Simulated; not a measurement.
The cost of calculations on KCl2

KCl2 has 3 atoms, and is taken here with a charge of −1 and with spin multiplicity 5, which need not be its ground state. A run at the CCSD(T)/def2-TZVPPD level (138 basis functions) took 39 s, on 4 threads of an Arm Neoverse V1, building on an earlier run. Every run below took under five minutes.

No bond of normal length joins K, Cl and Cl, which come within 4.07 Å. Single points, run with an electronic-structure code. Settings: unrestricted; no search from other starts; started from an earlier run. Each one ran with 4 threads of an Arm Neoverse V1.

Method      Basis                        Energy (hartree)  Correlation energy (hartree)  Wall time  Notes
LDA         def2-TZVPD (128 functions)   −1515.46262       –                             25 s
PBE-D4      def2-TZVPD (128 functions)   −1519.61153       –                             8.0 s
r²SCAN-D4   def2-TZVPD (128 functions)   −1520.10219       –                             15 s
HF          def2-TZVPD (128 functions)   −1518.09582       –                             4.6 s
BHLYP-D4    def2-TZVPD (128 functions)   −1520.22734       –                             36 s
r²SCAN0-D4  def2-TZVPD (128 functions)   −1520.10291       –                             16 s
ωB97M-V     def2-TZVPD (128 functions)   −1520.11327       –                             87 s
MP2         def2-TZVPD (128 functions)   −1518.57089       −0.47504                      27 s       15 frozen orbitals
RPA@PBE     def2-TZVPD (128 functions)   −1518.91516       −0.84614                      19 s       15 frozen orbitals
CCSD(T)     def2-TZVPPD (138 functions)  −1518.65163       −0.55569                      39 s       15 frozen orbitals

No ratio to PBE-D4/def2-TZVPD is drawn for the higher levels, because of different settings or a start from an earlier run. The highest filled level lies above zero in at least one run, where the extra charge is then held only by the finite basis.

The CCSD(T)/def2-TZVPPD run was launched with:
    dft run in.yaml --threads 4 --pin off --events-out ev --progress --plain --max-ram 3916MiB

Each time is the wall time of a single run on a host shared with other jobs, which makes it rough. The times of the program are those of a development build of December 2026. The results hold for the settings shown, and need not be converged.
